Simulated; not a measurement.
# The cost of calculations on Al4

Al4 has 4 atoms, and is taken here as neutral and with spin multiplicity 1. A run at the PBE0-D4/def2-TZVPD level (172 basis functions) finished in 4.9 s, on 4 threads of an Arm Neoverse N1, building on an earlier run.

Neighbour distances: Al–Al 2.57 Å. Single points, run with an electronic-structure code. Settings: def2-TZVPD (172 functions); no search from other starts; started from an earlier run. Hardware for each run: 4 threads of an Arm Neoverse N1.

| Method | Energy (hartree) | HOMO–LUMO gap (eV) | Wall time |
| --- | --- | --- | --- |
| PBE-D4 | −969.14013 | – | 3.2 s |
| r²SCAN-D4 | −969.54040 | – | 6.0 s |
| PBE0-D4 | −969.20698 | 1.18 | 4.9 s |

No ratio to PBE-D4 is drawn for r²SCAN-D4 or PBE0-D4, because of a start from an earlier run.

The PBE0-D4 run was launched with `dft run in.yaml --threads 4 --pin off --events-out ev --progress --plain --max-ram 3916MiB`.

Times are wall-clock times, each measured once on a shared host, where other jobs can slow it. The program was a development build of December 2026, and later builds may differ in speed. The results hold for the settings shown, and need not be converged.
